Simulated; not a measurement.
# What LDA and r²SCAN cost for Sb53

The system is a supercell of composition Sb53. A run at the r²SCAN level (53 atoms, 2×2×2 k mesh) needed 54 s, on 8 threads of an Intel Xeon 6975P-C (Granite Rapids). Every run below took under five minutes.

Cell: 53 atoms, edges of 10.064, 10.064 and 16.410 Å, angles of 90°, 90° and 120°, 27.16 Å³ per atom. Single point with forces and stress, computed with an electronic-structure code. Settings: plane waves to 500 eV with PAW; a 3×3×2 k mesh; no spin polarisation. LDA took 2.4 min on 8 threads of an Intel Xeon at 2.5 GHz (Skylake/Cascade Lake). Result: no gap, pressure −2.9 GPa, largest force 0.261 eV/Å.

Another structure of this composition: 53 atoms, edges of 13.520 Å, angles of 57.1°, 30.78 Å³ per atom. Single point with forces and stress, computed with an electronic-structure code. Settings: plane waves to 500 eV with PAW; a 2×2×2 k mesh; no spin polarisation. r²SCAN took 54 s on 8 threads of an Intel Xeon 6975P-C (Granite Rapids). Result: no gap, pressure 1.1 GPa, largest force 0.568 eV/Å.

The forces show that the atoms are well away from equilibrium.

The r²SCAN run was launched with `dft run input.yaml --threads 8 --pin off --max-ram 26624MiB --backend cpu --events-out ev --progress --plain --runs-dir out`.

Each time is the wall time of a single run on a shared host, where other jobs can slow it. The times of the program are those of a development build of December 2026. The results hold for the settings shown, and need not be converged.
